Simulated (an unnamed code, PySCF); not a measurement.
# The cost of calculations on C4H4ClF3

C4H4ClF3 (SMILES FC(F)(F)C1(Cl)CC1) has 12 atoms, and is taken here as neutral and with spin multiplicity 1. A run at the CCSD(T)/def2-SVP level (136 basis functions) took 28 s in the unnamed code, on 4 threads of an Arm Neoverse V1.

Neighbour distances: C–Cl 1.76 Å, C–F 1.34 Å, C–C 1.50 to 1.51 Å, C–H 1.08 Å. TDDFT calculations with polarisability, computed with PySCF 2.14.0 (with in-house routines). Settings: def2-SVPD (208 functions); density fitting. Each one ran with 1 thread of an Intel Xeon Platinum 8259CL (Cascade Lake).
- PBE (6 singlets and 2 triplets; Tamm–Dancoff; continuum solvent, chloroform): lowest singlet excitation 6.38 eV, HOMO–LUMO gap 6.06 eV
- PBE0 (6 singlets and 2 triplets): lowest singlet excitation 6.77 eV, HOMO–LUMO gap 8.46 eV

Another geometry was used too. Neighbour distances: C–Cl 1.76 Å, C–F 1.33 to 1.34 Å, C–C 1.49 to 1.51 Å, C–H 1.09 Å. Single points, computed with the unnamed code. Each run used 4 threads of an Arm Neoverse V1.
- MP2 (def2-TZVPP, 315 functions; 12 frozen orbitals): 7.5 s; energy −913.38121 hartree, correlation energy −1.58311 hartree
- CCSD(T) (def2-SVP, 136 functions; 12 frozen orbitals): 28 s; energy −912.39711 hartree, correlation energy −1.30082 hartree

No cost ratio is given, since the runs differ in settings.

Neighbour distances: C–Cl 1.76 Å, C–F 1.34 Å, C–C 1.50 to 1.51 Å, C–H 1.08 Å. Single point, computed with the unnamed code. Settings: def2-SVP (136 functions); no search from other starts. r²SCAN-D4 took 2.1 s on 2 threads of an Intel Xeon 6975P-C (Granite Rapids). Result: energy −913.81546 hartree, HOMO–LUMO gap 6.87 eV.

The CCSD(T)/def2-SVP run was launched with `dft run input.yaml --threads 4 --pin off --max-ram 7830MiB --events-out events.jsonl --progress --plain --runs-dir runs`.

Each time is the wall time of a single run on a host shared with other jobs, which makes it rough. The times of the unnamed code are those of a development build of December 2026. Unless noted, its times include a search for a lower state from other starts. The results hold for the settings shown, and need not be converged.
